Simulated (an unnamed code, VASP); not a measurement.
# Be8 at 2 levels of theory: results, times and hardware

The system is a slab of composition Be8. A relaxation of the atoms at the r²SCAN level (8 atoms, 15×15×1 k mesh) took 33 min in VASP, with 1 MPI rank on an AMD EPYC (Zen 5).

Starting cell: 8 atoms, edges of 2.264, 2.264 and 27.471 Å, angles of 90°, 90° and 120°. Relaxation of the atoms, run with VASP 6.6.1. Settings: plane waves to 520 eV with PAW (Be); a 15×15×1 k mesh; no spin polarisation. r²SCAN took 33 min with 1 MPI rank on an AMD EPYC (Zen 5). Result: no gap.

The time of r²SCAN includes a first step with PBE, which took 34 s.

Another structure of this composition: 8 atoms, edges of 2.258, 2.258 and 28.429 Å, angles of 90°, 90° and 60°. Single point with forces, computed with the unnamed code. Settings: plane waves to 420 eV with PAW (an earlier set); a 17×17×1 k mesh; no spin polarisation; PBEsol. Result: no gap, largest force 0.206 eV/Å.

Each step of the r²SCAN run was launched with `mpirun -np 1 vasp_std > vasp.out`.

Times are wall-clock times, each measured once on a shared host, where other jobs can slow it. The results hold for the settings shown, and need not be converged.
